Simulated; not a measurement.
# How long does CCSD(T) take for CH5NOSi2?

CH5NOSi2 (SMILES O=C[SiH]1N[SiH2]1) has 10 atoms, and is taken here as neutral and with spin multiplicity 1. A run at the CCSD(T)/def2-TZVPP level (247 basis functions) finished in 2.1 min, on 4 threads of an Arm Neoverse V1.

Neighbour distances include: Si–Si 2.24 Å, Si–N 1.73 Å, Si–C 1.91 Å, C–O 1.21 Å. Single points, run with an electronic-structure code. Each run used 4 threads of an Arm Neoverse V1.

| Method | Basis | Energy (hartree) | Correlation energy (hartree) | HOMO–LUMO gap (eV) | Dipole (D) | Wall time | Notes |
| --- | --- | --- | --- | --- | --- | --- | --- |
| PBE-D4 | def2-TZVPP (247 functions) | −749.65930 | – | 2.52 | 2.88 | 2.5 s | also forces |
| r²SCAN-D4 | def2-TZVPP (247 functions) | −750.00191 | – | 2.93 | 3.00 | 5.5 s | also forces |
| B3LYP-D4 | def2-TZVPP (247 functions) | −750.19960 | – | 4.48 | 2.98 | 4.9 s | also forces |
| PBE0-D4 | def2-TZVPP (247 functions) | −749.71346 | – | 4.90 | – | 3.1 s |  |
| ωB97X-V | def2-TZVPP (247 functions) | −749.99374 | – | 9.44 | – | 8.5 s |  |
| B2PLYP | def2-TZVPP (247 functions) | −749.77522 | – | – | – | 6.0 s | 13 frozen orbitals |
| MP2 | def2-QZVPP (461 functions) | −748.93674 | −0.88708 | – | – | 23 s | 13 frozen orbitals |
| CCSD(T) | def2-TZVPP (247 functions) | −748.92576 | −0.90210 | – | – | 2.1 min | 13 frozen orbitals |

At the same numerical settings on the same kind of machine, r²SCAN-D4/def2-TZVPP took about 2.2 times as long as PBE-D4/def2-TZVPP, and B3LYP-D4/def2-TZVPP about 1.9 times. No ratio to PBE-D4/def2-TZVPP is drawn for the other higher levels, since the runs differ in settings.

The CCSD(T)/def2-TZVPP run was launched with `dft run in.yaml --threads 4 --pin off --events-out ev --progress --plain --max-ram 10444MiB`.

Times are wall-clock times, each measured once on a host shared with other jobs, which makes it rough. The times of the program are those of a development build of December 2026. Unless noted, its times include a search for a lower state from other starts. Results belong to these settings; their convergence is not shown here.
